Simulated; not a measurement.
# What r²SCAN and CCSD(T) cost for Si2HOClF

Si2HOClF (SMILES F[SiH]O[Si]Cl) has 6 atoms, and is taken here as neutral and with spin multiplicity 2. A run at the CCSD(T)/def2-SVP level (87 basis functions) finished in 7.2 s, on 2 threads of an Intel Xeon 6975P-C (Granite Rapids). Every run below took under ten seconds.

Neighbour distances: Si–Cl 2.12 Å, Si–F 1.62 Å, Si–O 1.66 to 1.67 Å, Si–H 1.50 Å. Single points, computed with an electronic-structure code. Settings: unrestricted. Hardware for each run: 2 threads of an Intel Xeon 6975P-C (Granite Rapids).
- MP2 (def2-TZVPP, 202 functions; 17 frozen orbitals): 9.6 s; energy −1213.36809 hartree, correlation energy −0.85774 hartree
- CCSD(T) (def2-SVP, 87 functions; 17 frozen orbitals): 7.2 s; energy −1212.60519 hartree, correlation energy −0.69804 hartree

No ratio is drawn from the two times, since the runs differ in settings.

Another geometry was used too. Neighbour distances: Si–Cl 2.07 Å, Si–F 1.62 Å, Si–O 1.61 to 1.62 Å, Si–H 1.45 Å. Single point, run with an electronic-structure code. Settings: def2-SVP (87 functions); unrestricted; no search from other starts. r²SCAN-D4 took 1.5 s on 2 threads of an Intel Xeon 6975P-C (Granite Rapids). Result: energy −1214.33637 hartree.

The CCSD(T)/def2-SVP run was launched with `dft run input.yaml --threads 2 --pin off --max-ram 4350MiB --events-out events.jsonl --progress --plain --runs-dir runs`.

Each time is the wall time of a single run on a shared host, where other jobs can slow it. The times of the program are those of a development build of December 2026. Unless noted, its times include a search for a lower state from other starts. Results belong to these settings; their convergence is not shown here.
